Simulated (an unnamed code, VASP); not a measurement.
# CaY2Te4 at 2 levels of theory: results, times and hardware

The system is a crystal of composition CaY2Te4. A relaxation of cell and atoms at the r²SCAN+rVV10 level (7 atoms, 4×4×4 k mesh) needed 2.1 min in the unnamed code, on 4 threads of an Arm Neoverse V2.

Starting cell: 7 atoms, space group I-4m2, edges of 6.130, 7.481 and 6.130 Å, angles of 114.2°, 90° and 114.2°, 32.73 Å³ per atom. Relaxation of cell and atoms, computed with the unnamed code. Further output: fields on a grid. Settings: plane waves to 500 eV with PAW; a 4×4×4 k mesh; no spin polarisation. r²SCAN+rVV10 took 2.1 min on 4 threads of an Arm Neoverse V2. Result: relaxed volume 33.71 Å³/atom, gap 0.50 eV.

The cell is the same as at the start above. Single point with forces and stress, computed with VASP 6.6.1. Settings: plane waves to 500 eV with PAW (Ca_sv, Te, Y_sv); a 4×4×4 k mesh; no spin polarisation; PBEsol. Result: gap 0.14 eV, pressure 0.1 GPa, largest force 0.005 eV/Å.

The r²SCAN+rVV10 run was launched with `dft run input.yaml --threads 4 --pin off --max-ram 4608MiB --backend cpu --events-out ev --progress --plain --runs-dir out`.

Each time is the wall time of a single run on a host shared with other jobs, which makes it rough. The times of the unnamed code are those of a development build of December 2026. Gaps are read on the k mesh, which can miss the band edges. Results belong to these settings; their convergence is not shown here.
